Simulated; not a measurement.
# SnSi2H4F: results and run times by method

SnSi2H4F has 8 atoms, and is taken here with a charge of +1 and with spin multiplicity 1. A run at the r²SCAN-D4/def2-SVP level (96 basis functions) took 6.9 s, on 1 thread of an Arm Neoverse N1.

Neighbour distances include: Sn–Si 3.07 Å, Si–Si 2.40 Å, Si–F 1.66 Å, Sn–H 2.03 Å. Single points, computed with an electronic-structure code. Hardware for each run: 1 thread of an Arm Neoverse N1.
- r²SCAN-D4 (def2-SVP, 96 functions; no search from other starts; core potential): 6.9 s; energy −894.90303 hartree, HOMO–LUMO gap 0.10 eV
- HF (STO-3G, 54 functions): 2.1 s; energy −6634.55811 hartree

No cost ratio is given, since the runs differ in settings.

The r²SCAN-D4/def2-SVP run was launched with `dft run input.yaml --threads 1 --pin off --max-ram 2610MiB --events-out events.jsonl --progress --plain --runs-dir runs`.

Each time is the wall time of a single run on a shared host, where other jobs can slow it. The times of the program are those of a development build of December 2026. Unless noted, its times include a search for a lower state from other starts. The results hold for the settings shown, and need not be converged.
